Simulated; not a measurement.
# How long does r²SCAN take for C5H5BrCl2?

C5H5BrCl2 (SMILES ClC=C1CC1C(Cl)Br) has 13 atoms, and is taken here as neutral and with spin multiplicity 1. A run at the r²SCAN-D4/def2-SVP level (163 basis functions) needed 3.3 s, on 4 threads of an Arm Neoverse V1.

Neighbour distances: C–Br 1.96 Å, C–Cl 1.73 to 1.79 Å, C–C 1.31 to 1.52 Å, C–H 1.08 to 1.09 Å. Single points, run with an electronic-structure code. Each one ran with 4 threads of an Arm Neoverse V1.
- r²SCAN-D4 (def2-SVP, 163 functions; no search from other starts): 3.3 s; energy −3687.10771 hartree
- HF (STO-3G, 66 functions): 0.34 s; energy −3643.67566 hartree

No ratio is drawn from the two times, since the runs differ in settings.

The r²SCAN-D4/def2-SVP run was launched with `dft run input.yaml --threads 4 --pin off --max-ram 7830MiB --events-out events.jsonl --progress --plain --runs-dir runs`.

Times are wall-clock times, each measured once on a shared host, where other jobs can slow it. The program was a development build of December 2026, and later builds may differ in speed. Unless noted, its times include a search for a lower state from other starts. The results hold for the settings shown, and need not be converged.
